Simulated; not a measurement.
# What PBE and r²SCAN cost for PtHgSeF3

The system is a crystal of composition PtHgSeF3. A run at the r²SCAN level (6 atoms, 8×8×8 k mesh) needed 60 s, on 1 thread of an Arm Neoverse V1.

Cell: 6 atoms, space group Immm, edges of 5.733 Å, angles of 126.5°, 128.7° and 77.3°, 19.13 Å³ per atom. Single points with forces and stress, run with an electronic-structure code. Settings: an 8×8×8 k mesh; no spin polarisation. Each one ran with 1 thread of an Arm Neoverse V1.

| Method | Basis | Gap (eV) | Pressure (GPa) | Largest force (eV/Å) | Wall time | Notes |
| --- | --- | --- | --- | --- | --- | --- |
| PBE | PAW, 420 eV | none | 0.0 | 0.002 | 2.3 min | also bands on a path, DOS, Bader charges and populations |
| r²SCAN | PAW, 500 eV | none | −3.2 | 0.187 | 60 s |  |

No cost ratio is given, since the runs differ in settings.

The r²SCAN run was launched with `dft run input.yaml --threads 1 --pin off --max-ram 2560MiB --backend cpu --events-out ev --progress --plain --runs-dir out`.

Times are wall-clock times, each measured once on a shared host, where other jobs can slow it. The times of the program are those of a development build of December 2026. Results belong to these settings; their convergence is not shown here.
